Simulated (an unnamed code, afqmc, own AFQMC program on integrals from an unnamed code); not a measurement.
# The cost of calculations on AlBH2

AlBH2 has 4 atoms, and is taken here as neutral and with spin multiplicity 3, which need not be its ground state. A run at the CCSD(T)/def2-QZVPP level (187 basis functions) needed 22 s in the unnamed code, on 4 threads of an Arm Neoverse N1.

Neighbour distances: Al–B 1.91 Å, Al–H 1.57 Å, B–H 1.18 Å. The geometry need not be a minimum. Single points, computed with the unnamed code.

| Method | Basis | Energy (hartree) | Correlation energy (hartree) | Wall time | Hardware | Notes |
| --- | --- | --- | --- | --- | --- | --- |
| LDA | cc-pVDZ (42 functions) | −266.97217 | – | 0.36 s | 1 thread, Intel Xeon Platinum 8488C (Sapphire Rapids) | unrestricted |
| PBE | cc-pVDZ (42 functions) | −268.15961 | – | 0.66 s | 1 thread, Intel Xeon Platinum 8488C (Sapphire Rapids) | unrestricted |
| r²SCAN | cc-pVDZ (42 functions) | −268.29973 | – | 1.4 s | 1 thread, Intel Xeon Platinum 8488C (Sapphire Rapids) | unrestricted |
| HF | cc-pVDZ (42 functions) | −267.65244 | – | 0.38 s | 1 thread, Intel Xeon Platinum 8488C (Sapphire Rapids) | unrestricted |
| B3LYP | cc-pVDZ (42 functions) | −268.36893 | – | 0.87 s | 1 thread, Intel Xeon Platinum 8488C (Sapphire Rapids) | unrestricted |
| PBE0 | cc-pVDZ (42 functions) | −268.19194 | – | 0.84 s | 1 thread, Intel Xeon Platinum 8488C (Sapphire Rapids) | unrestricted |
| ωB97M-V | cc-pVDZ (42 functions) | −268.30281 | – | 3.0 s | 1 thread, Intel Xeon Platinum 8488C (Sapphire Rapids) | unrestricted |
| B2PLYP | cc-pVDZ (42 functions) | −268.18577 | – | 0.96 s | 1 thread, Intel Xeon Platinum 8488C (Sapphire Rapids) | 6 frozen orbitals; unrestricted |
| MP2 | 6-31G (26 functions) | −267.68563 | −0.07671 | 0.57 s | 1 thread, Arm Neoverse N1 | no frozen orbitals; unrestricted; also forces |
| RPA@PBE | cc-pVDZ (42 functions) | −267.90093 | −0.26319 | 1.2 s | 1 thread, Intel Xeon Platinum 8488C (Sapphire Rapids) | 6 frozen orbitals; unrestricted |
| MRCISD+Q(4,4) | cc-pVDZ (42 functions) | −267.80590 | – | 0.81 s | 1 thread, Intel Xeon Platinum 8488C (Sapphire Rapids) | frozen core; restricted open-shell |
| CCSD(T) | cc-pVDZ (42 functions) | −267.80552 | −0.15308 | 1.1 s | 1 thread, Intel Xeon Platinum 8488C (Sapphire Rapids) | 6 frozen orbitals; unrestricted |
| CCSD(T) | def2-QZVPP (187 functions) | −267.85949 | −0.18717 | 22 s | 4 threads, Arm Neoverse N1 | 6 frozen orbitals; unrestricted |
| CCSDT | 6-31G (26 functions) | −267.70756 | −0.09863 | 2.1 s | 1 thread, Arm Neoverse V2 | 6 frozen orbitals; unrestricted |
| CCSDT(Q) | cc-pVDZ (42 functions) | −267.80713 | −0.15469 | 8.0 s | 1 thread, Intel Xeon Platinum 8488C (Sapphire Rapids) | 6 frozen orbitals; unrestricted |
| CCSDTQ | 6-31G (26 functions) | −267.70779 | −0.09887 | 13 s | 1 × NVIDIA H100 + 1 thread, AMD EPYC 7R13 (Zen 3) | 6 frozen orbitals; unrestricted |
| full CI | 6-31G (26 functions) | −267.70780 | – | 52 s | 1 thread, AMD EPYC 7B13 (Zen 3) | 6 frozen orbitals; restricted open-shell |

No ratio to PBE/cc-pVDZ is drawn for the higher levels, because of different hardware or settings or searches for a lower state. CCSDT(Q)/cc-pVDZ lies 1.61 millihartree below CCSD(T)/cc-pVDZ.

The geometry is the same as above. Single points, run with afqmc (an in-house AFQMC program). Settings: unrestricted; 8 correlated electrons; integrals made beforehand.

| Method | Basis | Energy (hartree) | Hardware | Notes |
| --- | --- | --- | --- | --- |
| AFQMC/HF | 6-31G (26 functions) | −267.70435 | 1 × NVIDIA H100 + 2 threads, AMD EPYC 7R13 (Zen 3) | phaseless, with the HF trial state; statistical error 0.83 millihartree |
| AFQMC/HF | cc-pVDZ (42 functions) | −267.80456 | 1 thread, Intel Xeon 6975P-C (Granite Rapids) | phaseless, with the HF trial state; statistical error 1.41 millihartree |

The CCSD(T)/def2-QZVPP run was launched with `dft run in.yaml --threads 4 --pin off --events-out ev --progress --plain --max-ram 9574MiB`.

Times are wall-clock times, each measured once on a shared host, where other jobs can slow it. Other jobs may have used the GPU too. The times of the unnamed code are those of a development build of December 2026. Unless noted, its times include a search for a lower state from other starts. Results belong to these settings; their convergence is not shown here.
